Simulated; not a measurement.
How long does RPA@PBE take for C3?

C3 has 3 atoms, and is taken here with a charge of +1 and with spin multiplicity 2. A run at the RPA@PBE/def2-TZVP level (93 basis functions) took 0.65 s, on 4 threads of an Arm Neoverse V2, building on an earlier run.

Neighbour distances: C–C 1.25 to 1.34 Å. Single points, run with an electronic-structure code. Each run used 4 threads of an Arm Neoverse V2.

Method      Basis                     Energy (hartree)  Correlation energy (hartree)  Wall time  Notes
BLYP-D4     def2-TZVP (93 functions)  −113.63829        –                             0.55 s     unrestricted; no search from other starts; started from an earlier run
PBE-D4      def2-TZVP (93 functions)  −113.50408        –                             0.55 s     unrestricted; no search from other starts; started from an earlier run
B97M-V      def2-TZVP (93 functions)  −113.65433        –                             1.6 s      unrestricted; no search from other starts; started from an earlier run
r²SCAN-D4   def2-TZVP (93 functions)  −113.57609        –                             1.8 s      unrestricted; no search from other starts; started from an earlier run
HF          def2-TZVP (93 functions)  −113.02512        –                             0.35 s     unrestricted; no search from other starts; started from an earlier run
BHLYP-D4    def2-TZVP (93 functions)  −113.57488        –                             1.0 s      unrestricted; no search from other starts; started from an earlier run
HSE06       def2-TZVPP                −113.48018        –                             1.5 s      restricted open-shell
r²SCAN0-D4  def2-TZVP (93 functions)  −113.55413        –                             1.9 s      unrestricted; no search from other starts; started from an earlier run
MP2         def2-TZVP (93 functions)  −113.30643        −0.28131                      0.25 s     3 frozen orbitals; unrestricted; no search from other starts; started from an earlier run
RPA@PBE     def2-TZVP (93 functions)  −113.58567        −0.67848                      0.65 s     3 frozen orbitals; unrestricted; no search from other starts; started from an earlier run

No ratio to PBE-D4/def2-TZVP is drawn for the higher levels, because of different settings or a start from an earlier run. ⟨S²⟩ of the unrestricted determinant reaches 1.91, against 0.75 for a pure spin state.

Another geometry was used too. Neighbour distances: C–C 1.24 to 1.34 Å. Single points, run with an electronic-structure code. Settings: def2-TZVPP; unrestricted. Each run used 2 threads of an Intel Xeon at 2.7 GHz.

Method  Energy (hartree)  Wall time  Notes
PBE-D4  −113.50341        2.0 s
B2PLYP  −113.54299        4.5 s      3 frozen orbitals

No cost ratio is given, because of searches for a lower state. ⟨S²⟩ of the unrestricted determinant reaches 1.17, against 0.75 for a pure spin state.

The RPA@PBE/def2-TZVP run was launched with:
    dft run in.yaml --threads 4 --pin off --events-out ev --progress --plain --max-ram 3916MiB

Each time is the wall time of a single run on a shared host, where other jobs can slow it. The program was a development build of December 2026, and later builds may differ in speed. Unless noted, its times include a search for a lower state from other starts. Results belong to these settings; their convergence is not shown here.
